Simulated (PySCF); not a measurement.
The cost of calculations on C4H9OPSe

C4H9OPSe (SMILES CC(=O)P(C)(C)=[Se]) has 16 atoms, and is taken here as neutral and with spin multiplicity 1. A TDDFT calculation at the PBE0/def2-SVPD level (240 basis functions) took 53 s in PySCF, on 1 thread of an Arm Neoverse V2. Every run below took under a minute.

Neighbour distances include: P–Se 2.10 Å, C–P 1.83 to 1.88 Å, C–O 1.20 Å, C–C 1.49 Å. TDDFT calculations with polarisability, computed with PySCF 2.14.0 (with in-house routines). Settings: density fitting. Each one ran with 1 thread of an Arm Neoverse V2.

Method   Basis                      Lowest singlet excitation (eV)  HOMO–LUMO gap (eV)  Wall time  Notes
LC-ωPBE  STO-3G (61 functions)      3.60                            8.69                12 s       3 singlets and 2 triplets; Tamm–Dancoff
PBE0     def2-SVPD (240 functions)  3.21                            4.47                53 s       6 singlets and 2 triplets

No ratio is drawn from the two times, since the runs differ in settings.

Times are wall-clock times, each measured once on a shared host, where other jobs can slow it. Results belong to these settings; their convergence is not shown here.
